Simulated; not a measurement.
How long does PBE0 take for CH2Cl2FIn?

CH2Cl2FIn (SMILES F[CH2][In]([Cl])[Cl]) has 7 atoms, and is taken here as neutral and with spin multiplicity 3, which need not be its ground state. A run at the PBE0/def2-TZVPD level (243 basis functions) finished in 49 s, on 1 thread of an Intel Xeon Platinum 8488C (Sapphire Rapids). Every run below took under a minute.

Neighbour distances: In–Cl 2.34 to 2.35 Å, In–C 2.18 Å, C–F 1.36 Å, C–H 1.10 Å. Single point, computed with an electronic-structure code. Settings: def2-TZVPD (243 functions); unrestricted; core potential. PBE0 took 49 s on 1 thread of an Intel Xeon Platinum 8488C (Sapphire Rapids). Result: energy −1249.26003 hartree.

Another geometry was used too. Neighbour distances: In–Cl 2.31 Å, In–C 2.29 Å, C–F 1.37 Å, C–H 1.09 Å. Single point, run with an electronic-structure code. Settings: def2-SVP (100 functions); unrestricted; no search from other starts; core potential. r²SCAN-D4 took 5.1 s on 1 thread of an Intel Xeon Platinum 8488C (Sapphire Rapids). Result: energy −1249.17221 hartree.

The PBE0/def2-TZVPD run was launched with:
    dft run input.yaml --threads 1 --pin off --max-ram 2610MiB --events-out events.jsonl --progress --plain --runs-dir runs

Each time is the wall time of a single run on a shared host, where other jobs can slow it. The times of the program are those of a development build of December 2026. Unless noted, its times include a search for a lower state from other starts. Results belong to these settings; their convergence is not shown here.
